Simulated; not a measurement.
# C5H8S: results and run times by method

C5H8S (SMILES CCCC=C=S) has 14 atoms, and is taken here as neutral and with spin multiplicity 1. A run at the r²SCAN-D4/def2-SVP level (128 basis functions) took 1.4 s, on 2 threads of an Intel Xeon 6975P-C (Granite Rapids).

Neighbour distances: C–S 1.56 Å, C–C 1.30 to 1.53 Å, C–H 1.08 to 1.09 Å. Single points, computed with an electronic-structure code. Hardware for each run: 2 threads of an Intel Xeon 6975P-C (Granite Rapids).
- r²SCAN-D4 (def2-SVP, 128 functions; no search from other starts): 1.4 s; energy −593.08054 hartree
- HF (STO-3G, 42 functions): 0.18 s; energy −584.79004 hartree

No ratio is drawn from the two times, since the runs differ in settings.

The r²SCAN-D4/def2-SVP run was launched with `dft run input.yaml --threads 2 --pin off --max-ram 4350MiB --events-out events.jsonl --progress --plain --runs-dir runs`.

Each time is the wall time of a single run on a shared host, where other jobs can slow it. The times of the program are those of a development build of December 2026. Unless noted, its times include a search for a lower state from other starts. The results hold for the settings shown, and need not be converged.
